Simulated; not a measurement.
# C2H3ClFSi at 11 levels of theory: results, times and hardware

C2H3ClFSi (SMILES [CH]=C[SiH](F)Cl) has 8 atoms, and is taken here as neutral and with spin multiplicity 2. A run at the CCSD(T)/def2-TZVPP level (219 basis functions) finished in 4.8 min, on 4 threads of an Arm Neoverse V2. Every run below took under five minutes.

Neighbour distances include: Si–Cl 2.04 Å, Si–F 1.59 Å, Si–C 1.85 Å, C–C 1.30 Å. Single points, run with an electronic-structure code. Settings: unrestricted. Hardware for each run: 4 threads of an Arm Neoverse V2.

| Method | Basis | Energy (hartree) | Correlation energy (hartree) | Dipole (D) | Wall time | Notes |
| --- | --- | --- | --- | --- | --- | --- |
| LDA | def2-TZVPP (219 functions) | −923.65956 | – | – | 1.6 s |  |
| revPBE-D4 | def2-TZVPP (219 functions) | −927.48964 | – | – | 3.0 s |  |
| B97M-V | def2-TZVPP (219 functions) | −927.44938 | – | – | 13 s |  |
| r²SCAN-D4 | def2-TZVPP (219 functions) | −927.53699 | – | 1.52 | 7.5 s | also forces |
| CAM-B3LYP-D4 | def2-TZVPP (219 functions) | −927.63553 | – | – | 6.0 s |  |
| HSE06-D4 | def2-TZVPP (219 functions) | −927.19189 | – | – | 5.5 s |  |
| PBE0-D4 | def2-TZVPP (219 functions) | −927.21500 | – | – | 5.5 s |  |
| PBE-QIDH | def2-TZVPP (219 functions) | −927.01613 | – | – | 6.5 s | 13 frozen orbitals |
| MP2 | def2-QZVPP (401 functions) | −926.43501 | −0.89953 | – | 22 s | 13 frozen orbitals |
| RPA@PBE | def2-TZVPP (219 functions) | −926.81055 | −1.37165 | – | 4.9 s | 13 frozen orbitals |
| CCSD(T) | def2-TZVPP (219 functions) | −926.41841 | −0.91310 | – | 4.8 min | 13 frozen orbitals |

No ratio to LDA/def2-TZVPP is drawn for the higher levels, because of different settings or searches for a lower state. ⟨S²⟩ of the unrestricted determinant reaches 0.92, against 0.75 for a pure spin state.

The CCSD(T)/def2-TZVPP run was launched with `dft run in.yaml --threads 4 --pin off --events-out ev --progress --plain --max-ram 10444MiB`.

Times are wall-clock times, each measured once on a shared host, where other jobs can slow it. The times of the program are those of a development build of December 2026. Unless noted, its times include a search for a lower state from other starts. The results hold for the settings shown, and need not be converged.
